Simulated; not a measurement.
What PBE and MP2 cost for CoS2

CoS2 has 3 atoms, and is taken here with a charge of −1 and with spin multiplicity 1. A run at the MP2/def2-TZVPD level (140 basis functions) finished in 7.5 s, on 4 threads of an Arm Neoverse V2, building on an earlier run. Every run below took under a minute.

Neighbour distances: Co–S 2.15 Å, S–S 2.09 Å. Single points, computed with an electronic-structure code. Settings: def2-TZVPD (140 functions); no search from other starts; started from an earlier run. Each run used 4 threads of an Arm Neoverse V2.

Method      Energy (hartree)  Correlation energy (hartree)  HOMO–LUMO gap (eV)  Wall time  Notes
BLYP-D4     −2179.32839       –                             –                   1.5 s
PBE-D4      −2178.67252       –                             –                   1.1 s
r²SCAN-D4   −2179.14567       –                             0.14                2.7 s
HF          −2176.35515       –                             5.38                2.4 s
PBE0-D4     −2178.68740       –                             2.13                3.7 s
r²SCANh-D4  −2179.10700       –                             1.23                3.0 s
ωB97X-V     −2178.91584       –                             5.91                12 s
MP2         −2177.32619       −0.97101                      –                   7.5 s      15 frozen orbitals

No ratio to PBE-D4 is drawn for the higher levels, because of a start from an earlier run. The highest filled level lies above zero in at least one run, where the extra charge is then held only by the finite basis.

The MP2 run was launched with:
    dft run in.yaml --threads 4 --pin off --events-out ev --progress --plain --max-ram 3916MiB

Times are wall-clock times, each measured once on a host shared with other jobs, which makes it rough. The times of the program are those of a development build of December 2026. The results hold for the settings shown, and need not be converged.
